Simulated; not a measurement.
# The cost of calculations on Si2N2H4F2

Si2N2H4F2 (SMILES N[SiH](F)N=[SiH]F) has 10 atoms, and is taken here as neutral and with spin multiplicity 1. A run at the r²SCAN-D4/def2-SVP level (112 basis functions) took 4.2 s, on 2 threads of an Intel Xeon at 2.5 GHz (Skylake/Cascade Lake). Every run below took under ten seconds.

Neighbour distances: Si–F 1.60 to 1.62 Å, Si–N 1.61 to 1.72 Å, Si–H 1.44 to 1.45 Å, N–H 1.01 Å. Single points, run with an electronic-structure code. Hardware for each run: 2 threads of an Intel Xeon at 2.5 GHz (Skylake/Cascade Lake).
- r²SCAN-D4 (def2-SVP, 112 functions; no search from other starts): 4.2 s; energy −890.11262 hartree
- HF (STO-3G, 42 functions): 0.72 s; energy −877.08730 hartree

No ratio is drawn from the two times, since the runs differ in settings.

The r²SCAN-D4/def2-SVP run was launched with `dft run input.yaml --threads 2 --pin off --max-ram 4350MiB --events-out events.jsonl --progress --plain --runs-dir runs`.

Each time is the wall time of a single run on a shared host, where other jobs can slow it. The program was a development build of December 2026, and later builds may differ in speed. Unless noted, its times include a search for a lower state from other starts. The results hold for the settings shown, and need not be converged.
